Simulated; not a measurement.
# Timings for CuCl2: PBE, CCSD(T) and more

CuCl2 (SMILES ClCl.[Cu+]) has 3 atoms, and is taken here with a charge of +1 and with spin multiplicity 1. A run at the CCSD(T)/def2-TZVPPD level (169 basis functions) needed 16 s, on 2 threads of an Arm Neoverse V1. Every run below took under a minute.

Neighbour distances: Cl–Cl 1.99 Å. No bond of normal length joins Cu and Cl2, which come within 3.30 Å. Single points, run with an electronic-structure code. Settings: def2-TZVPPD (169 functions). Each one ran with 2 threads of an Arm Neoverse V1.

| Method | Energy (hartree) | Correlation energy (hartree) | HOMO–LUMO gap (eV) | Wall time | Notes |
| --- | --- | --- | --- | --- | --- |
| PBE-D4 | −2559.99199 | – | – | 7.0 s |  |
| r²SCAN-D4 | −2560.52187 | – | – | 6.5 s |  |
| B3LYP-D4 | −2560.69164 | – | – | 3.5 s |  |
| PBE0-D4 | −2560.06758 | – | 3.29 | 3.8 s |  |
| ωB97M-V | −2560.48253 | – | – | 11 s |  |
| CCSD(T) | −2558.52232 | −0.84165 | – | 16 s | 19 frozen orbitals |

On like hardware and at like settings, r²SCAN-D4 took about as long as PBE-D4, ωB97M-V about 1.5 times as long and CCSD(T) about 2.2 times as long.

The CCSD(T) run was launched with `dft run in.yaml --threads 2 --pin off --events-out ev --progress --plain --max-ram 5222MiB`.

Each time is the wall time of a single run on a host shared with other jobs, which makes it rough. The times of the program are those of a development build of December 2026. Unless noted, its times include a search for a lower state from other starts. Results belong to these settings; their convergence is not shown here.
